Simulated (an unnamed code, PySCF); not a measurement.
# What r²SCAN and CCSD(T) cost for C5H6NOP

C5H6NOP (SMILES Cc1[nH]cpc1C=O) has 14 atoms, and is taken here as neutral and with spin multiplicity 1. A run at the CCSD(T)/def2-SVP level (146 basis functions) took 37 s in the unnamed code, on 4 threads of an Arm Neoverse V1.

Neighbour distances include: C–P 1.72 to 1.78 Å, C–O 1.21 Å, C–N 1.36 to 1.37 Å, C–C 1.39 to 1.49 Å. Single points, computed with the unnamed code. Hardware for each run: 4 threads of an Arm Neoverse V1.
- MP2 (def2-TZVPP, 343 functions; 12 frozen orbitals): 11 s; energy −664.38437 hartree, correlation energy −1.38182 hartree
- CCSD(T) (def2-SVP, 146 functions; 12 frozen orbitals): 37 s; energy −663.73625 hartree, correlation energy −1.21568 hartree

No cost ratio is given, since the runs differ in settings.

Another geometry was used too. Neighbour distances include: C–P 1.71 to 1.78 Å, C–O 1.21 Å, C–N 1.34 to 1.36 Å, C–C 1.39 to 1.48 Å. NMR calculation with field gradients, run with PySCF 2.14.0 (with in-house routines). Settings: pcSseg-1 (173 functions); density fitting; PBE0. Result: mean C shielding 54.4 ppm, mean H shielding 25.76 ppm, HOMO–LUMO gap 5.48 eV.

Neighbour distances include: C–P 1.71 to 1.78 Å, C–O 1.21 Å, C–N 1.34 to 1.36 Å, C–C 1.39 to 1.48 Å. Single point, run with the unnamed code. Settings: def2-SVP (146 functions); no search from other starts. r²SCAN-D4 took 2.5 s on 4 threads of an Arm Neoverse V1. Result: energy −664.92270 hartree.

The CCSD(T)/def2-SVP run was launched with `dft run input.yaml --threads 4 --pin off --max-ram 7830MiB --events-out events.jsonl --progress --plain --runs-dir runs`.

Each time is the wall time of a single run on a shared host, where other jobs can slow it. The unnamed code was a development build of December 2026, and later builds may differ in speed. Unless noted, its times include a search for a lower state from other starts. The results hold for the settings shown, and need not be converged.
